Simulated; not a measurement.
# How long does CCSD(T) take for CuB7?

CuB7 has 8 atoms, and is taken here with a charge of −1 and with spin multiplicity 2. A run at the CCSD(T)/def2-SVPD level (174 basis functions) needed 3.4 min, on 4 threads of an AMD EPYC 7B13 (Zen 3), building on an earlier run. Every run below took under five minutes.

Neighbour distances: Cu–B 1.89 to 2.28 Å, B–B 1.54 to 1.78 Å. Single points, run with an electronic-structure code. Settings: unrestricted; no search from other starts. Hardware for each run: 4 threads of an AMD EPYC 7B13 (Zen 3).

| Method | Basis | Energy (hartree) | Correlation energy (hartree) | Wall time | Notes |
| --- | --- | --- | --- | --- | --- |
| PBE-D4 | def2-TZVPD (307 functions) | −1813.90201 | – | 8.5 s | started from an earlier run; also forces |
| r²SCAN-D4 | def2-TZVPD (307 functions) | −1814.27976 | – | 18 s | started from an earlier run |
| HF | STO-3G (53 functions) | −1790.69293 | – | 1.9 s |  |
| LC-ωPBE | def2-TZVPD (307 functions) | −1813.95573 | – | 32 s | started from an earlier run |
| PBE0-D4 | def2-TZVPD (307 functions) | −1813.90697 | – | 25 s | started from an earlier run |
| r²SCANh-D4 | def2-TZVPD (307 functions) | −1814.24614 | – | 32 s | started from an earlier run |
| MP2 | def2-TZVPD (307 functions) | −1812.66245 | −1.13056 | 31 s | 16 frozen orbitals; started from an earlier run |
| CCSD(T) | def2-SVPD (174 functions) | −1812.10483 | −0.97424 | 3.4 min | 16 frozen orbitals; started from an earlier run |

No ratio to PBE-D4/def2-TZVPD is drawn for the higher levels, since the runs differ in settings. The highest filled level lies above zero in at least one run, where the extra charge is then held only by the finite basis. ⟨S²⟩ of the unrestricted determinant reaches 3.58, against 0.75 for a pure spin state.

The CCSD(T)/def2-SVPD run was launched with `dft run in.yaml --threads 4 --pin off --events-out ev --progress --plain --max-ram 4787MiB`.

Times are wall-clock times, each measured once on a shared host, where other jobs can slow it. The times of the program are those of a development build of December 2026. The results hold for the settings shown, and need not be converged.
